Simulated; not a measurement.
The cost of calculations on ZnSiH4Cl2

ZnSiH4Cl2 has 8 atoms, and is taken here as neutral and with spin multiplicity 1. A geometry optimisation at the B3LYP-D4/def2-SVP level (105 basis functions) took 37 s, on 2 threads of an Arm Neoverse V2.

Neighbour distances at the start: Zn–Cl 2.13 Å, Zn–Si 2.34 Å, Cl–H 1.32 Å, Si–H 1.49 to 1.50 Å. No bond of normal length joins ZnSiH3Cl and HCl, which come within 1.88 Å. Geometry optimisation, run with an electronic-structure code. Settings: def2-SVP (105 functions). B3LYP-D4 took 37 s on 2 threads of an Arm Neoverse V2. Result: energy −2991.22040 hartree, dipole 3.25 D.

Neighbour distances at the start: Zn–Cl 2.15 Å, Zn–Si 2.34 Å, Cl–H 1.34 Å, Si–H 1.50 to 1.51 Å. No bond of normal length joins ZnSiH3Cl and HCl, which come within 1.75 Å. Geometry optimisation, computed with an electronic-structure code. Settings: def2-SVP (105 functions). BLYP took 17 s on 2 threads of an Intel Xeon Platinum 8488C (Sapphire Rapids). Result: energy −2991.15344 hartree, dipole 3.13 D.

The B3LYP-D4 run was launched with:
    dft run input.yaml --threads 2 --pin off --max-ram 3072MiB --backend cpu --events-out ev --progress --plain --runs-dir out

Each time is the wall time of a single run on a host shared with other jobs, which makes it rough. The times of the program are those of a development build of December 2026. Unless noted, its times include a search for a lower state from other starts. Results belong to these settings; their convergence is not shown here.
